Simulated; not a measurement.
Timings for C7H5FS: r²SCAN, CCSD(T) and more

C7H5FS (SMILES C#CCc1cc(F)cs1) has 14 atoms, and is taken here as neutral and with spin multiplicity 1. A run at the CCSD(T)/def2-SVP level (155 basis functions) finished in 37 s, on 4 threads of an Arm Neoverse V2. Every run below took under a minute.

Neighbour distances: C–S 1.73 to 1.74 Å, C–F 1.34 Å, C–C 1.22 to 1.51 Å, C–H 1.08 to 1.11 Å. Single points, run with an electronic-structure code. Hardware for each run: 4 threads of an Arm Neoverse V2.

Method   Basis                       Energy (hartree)  Correlation energy (hartree)  Wall time  Notes
MP2      def2-TZVPP (360 functions)  −766.52570        −1.51850                      9.9 s      13 frozen orbitals
CCSD(T)  def2-SVP (155 functions)    −765.76779        −1.32216                      37 s       13 frozen orbitals

No cost ratio is given, since the runs differ in settings.

Another geometry was used too. Neighbour distances: C–S 1.72 to 1.73 Å, C–F 1.34 Å, C–C 1.20 to 1.50 Å, C–H 1.05 to 1.09 Å. Single point, computed with an electronic-structure code. Settings: def2-SVP (155 functions); no search from other starts. r²SCAN-D4 took 1.8 s on 4 threads of an Arm Neoverse V2. Result: energy −767.06613 hartree.

The CCSD(T)/def2-SVP run was launched with:
    dft run input.yaml --threads 4 --pin off --max-ram 7830MiB --events-out events.jsonl --progress --plain --runs-dir runs

Times are wall-clock times, each measured once on a host shared with other jobs, which makes it rough. The times of the program are those of a development build of December 2026. Unless noted, its times include a search for a lower state from other starts. The results hold for the settings shown, and need not be converged.
